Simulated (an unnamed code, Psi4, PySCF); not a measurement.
How long does CCSD(T) take for CF4?

CF4 (SMILES FC(F)(F)F) has 5 atoms, and is taken here as neutral and with spin multiplicity 3, which need not be its ground state. A run at the CCSD(T)/aug-cc-pVDZ level (115 basis functions) finished in 16 min in the unnamed code, on 1 thread of an Arm Neoverse V1.

Neighbour distances: C–F 1.32 Å. Single points, computed with the unnamed code. Settings: aug-cc-pVDZ (115 functions); unrestricted. Each run used 1 thread of an Arm Neoverse V1.

Method   Energy (hartree)  Correlation energy (hartree)  Wall time  Notes
PBE      −436.73901        –                             52 s
revPBE   −437.00624        –                             61 s
r²SCAN   −436.94437        –                             5.4 min
HF       −435.23786        –                             74 s
B3LYP    −437.11104        –                             47 s
HSE06    −436.67775        –                             91 s
PBE0     −436.69312        –                             76 s
B2PLYP   −436.78445        –                             5.0 min    5 frozen orbitals
MP2      −436.13502        −0.89715                      3.3 min    5 frozen orbitals
RPA@PBE  −436.59308        −1.50120                      94 s       5 frozen orbitals
CCSD(T)  −436.19473        −0.95686                      16 min     5 frozen orbitals

No ratio to PBE is drawn for the higher levels, because of different settings or searches for a lower state. MP2 gives 94 % of the correlation energy of CCSD(T). The T1 diagnostic reaches 0.053, so coupled cluster is less dependable here than usual.

The geometry is the same as above. Single points, computed with Psi4 1.11. Settings: aug-cc-pVDZ (115 functions); unrestricted.

Method  Energy (hartree)  Correlation energy (hartree)  Dipole (D)  Notes
PBE     −436.73901        –                             0.00
r²SCAN  −436.94437        –                             0.00
HF      −435.17620        –                             2.57
B3LYP   −437.10970        –                             0.61
B2PLYP  −436.79389        –                             –           5 frozen orbitals; density fitting for correlation
MP2     −436.16768        −0.99148                      –           5 frozen orbitals
MP3     −436.14918        −0.97299                      –           5 frozen orbitals

The geometry is the same as above. Single points, computed with PySCF 2.14.0. Settings: aug-cc-pVDZ (115 functions); unrestricted.

Method  Energy (hartree)  Dipole (D)  Notes
BLYP    −437.10925        0.00
r²SCAN  −436.94436        0.00
BHLYP   −436.90609        1.01
B2PLYP  −436.80092        –           5 frozen orbitals

The CCSD(T) run was launched with:
    dft run job.yaml --threads 1 --pin off --max-ram 3480MiB --events-out events.jsonl --progress --plain --runs-dir runs

Each time is the wall time of a single run on a shared host, where other jobs can slow it. The times of the unnamed code are those of a development build of December 2026. Unless noted, its times include a search for a lower state from other starts. Results belong to these settings; their convergence is not shown here.
